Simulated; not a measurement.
PNH4O2: results and run times by method

PNH4O2 (SMILES N[PH](=O)O) has 8 atoms, and is taken here as neutral and with spin multiplicity 3, which need not be its ground state. A run at the PBE0/def2-TZVPD level (196 basis functions) needed 15 s, on 2 threads of an Arm Neoverse V1. Every run below took under a minute.

Neighbour distances include: P–O 1.48 to 1.63 Å, P–N 1.67 Å, P–H 1.41 Å, O–H 0.97 Å. Single point, computed with an electronic-structure code. Settings: def2-TZVPD (196 functions); unrestricted. PBE0 took 15 s on 2 threads of an Arm Neoverse V1. Result: energy −548.54833 hartree.

Another geometry was used too. Neighbour distances include: P–O 1.46 to 1.62 Å, P–N 1.66 Å, P–H 1.38 Å, O–H 0.96 Å. Single point, computed with an electronic-structure code. Settings: def2-SVP (80 functions); unrestricted; no search from other starts. r²SCAN-D4 took 2.7 s on 2 threads of an Arm Neoverse V1. Result: energy −548.33414 hartree.

The PBE0/def2-TZVPD run was launched with:
    dft run input.yaml --threads 2 --pin off --max-ram 4350MiB --events-out events.jsonl --progress --plain --runs-dir runs

Each time is the wall time of a single run on a shared host, where other jobs can slow it. The times of the program are those of a development build of December 2026. Unless noted, its times include a search for a lower state from other starts. Results belong to these settings; their convergence is not shown here.
